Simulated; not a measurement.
What PBE and B2PLYP cost for C6H8ClN

C6H8ClN has 16 atoms, and is taken here with a charge of +1 and with spin multiplicity 2. A run at the B2PLYP/def2-TZVPP level needed 99 s, on 4 threads of an Intel Xeon at 2.5 GHz (Skylake/Cascade Lake). Every run below took under five minutes.

Neighbour distances: C–Cl 1.67 Å, C–C 1.36 to 1.43 Å, N–H 1.01 Å, C–H 1.08 to 1.10 Å. No bond of normal length joins C6H5Cl and NH3, which come within 2.08 Å. Single points, computed with an electronic-structure code. Settings: def2-TZVPP; unrestricted. Each run used 4 threads of an Intel Xeon at 2.5 GHz (Skylake/Cascade Lake).

Method     Energy (hartree)  Wall time  Notes
LDA        −744.12204        29 s
PBE-D4     −747.67949        40 s
r²SCAN-D4  −748.02758        78 s
B3LYP-D4   −748.26683        65 s
PBE0-D4    −747.73469        64 s
ωB97M-V    −748.07072        1.8 min
B2PLYP     −747.83617        99 s       12 frozen orbitals

No ratio to PBE-D4 is drawn for the higher levels, because of searches for a lower state.

The B2PLYP run was launched with:
    dft run input.yaml --threads 4 --pin off --max-ram 10240MiB --backend cpu --events-out ev --progress --plain --runs-dir out

Times are wall-clock times, each measured once on a shared host, where other jobs can slow it. The times of the program are those of a development build of December 2026. Unless noted, its times include a search for a lower state from other starts. The results hold for the settings shown, and need not be converged.
